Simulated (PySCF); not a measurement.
# C8H13Cl at 2 levels of theory: results, times and hardware

C8H13Cl (SMILES ClC12CCCC1CCC2) has 22 atoms, and is taken here as neutral and with spin multiplicity 1. A run at the PBE0/def2-SVP level (195 basis functions) took 15 s in PySCF, on 1 thread of an AMD EPYC 7B13 (Zen 3).

Neighbour distances: C–Cl 1.80 Å, C–C 1.52 to 1.55 Å, C–H 1.09 to 1.10 Å. NMR calculation, computed with PySCF 2.14.0 (with in-house routines). Settings: pcSseg-1 (225 functions); density fitting; continuum solvent, methanol. mPW1PW91 took 39 s on 1 thread of an AMD EPYC 7B13 (Zen 3). Result: mean C shielding 141.8 ppm, mean H shielding 29.74 ppm, HOMO–LUMO gap 9.09 eV.

The geometry is the same as above. Single point, computed with PySCF 2.14.0 (with in-house routines). Settings: def2-SVP (195 functions); density fitting; continuum solvent, methanol. PBE0 took 15 s on 1 thread of an AMD EPYC 7B13 (Zen 3). Result: energy −771.99593 hartree, HOMO–LUMO gap 9.27 eV, dipole 2.67 D.

Times are wall-clock times, each measured once on a host shared with other jobs, which makes it rough. The results hold for the settings shown, and need not be converged.
